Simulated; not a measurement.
GeSiNH5O at 2 levels of theory: results, times and hardware

GeSiNH5O (SMILES O=[SiH2].[NH2+]=[GeH-]) has 9 atoms, and is taken here as neutral and with spin multiplicity 1. A run at the r²SCAN-D4/def2-SVP level (103 basis functions) needed 1.6 s, on 2 threads of an Arm Neoverse V2. Every run below took under ten seconds.

Neighbour distances include: Ge–N 1.78 Å, Si–O 1.51 Å, Ge–H 1.65 Å, Si–H 1.46 Å. No bond of normal length joins GeNH3 and SiH2O, which come within 2.35 Å. Single points, computed with an electronic-structure code. Hardware for each run: 2 threads of an Arm Neoverse V2.

Method     Basis                     Energy (hartree)  Wall time  Notes
r²SCAN-D4  def2-SVP (103 functions)  −2498.90061       1.6 s      no search from other starts
HF         STO-3G (42 functions)     −2467.71312       0.18 s

No cost ratio is given, since the runs differ in settings.

The r²SCAN-D4/def2-SVP run was launched with:
    dft run input.yaml --threads 2 --pin off --max-ram 4350MiB --events-out events.jsonl --progress --plain --runs-dir runs

Each time is the wall time of a single run on a shared host, where other jobs can slow it. The program was a development build of December 2026, and later builds may differ in speed. Unless noted, its times include a search for a lower state from other starts. The results hold for the settings shown, and need not be converged.
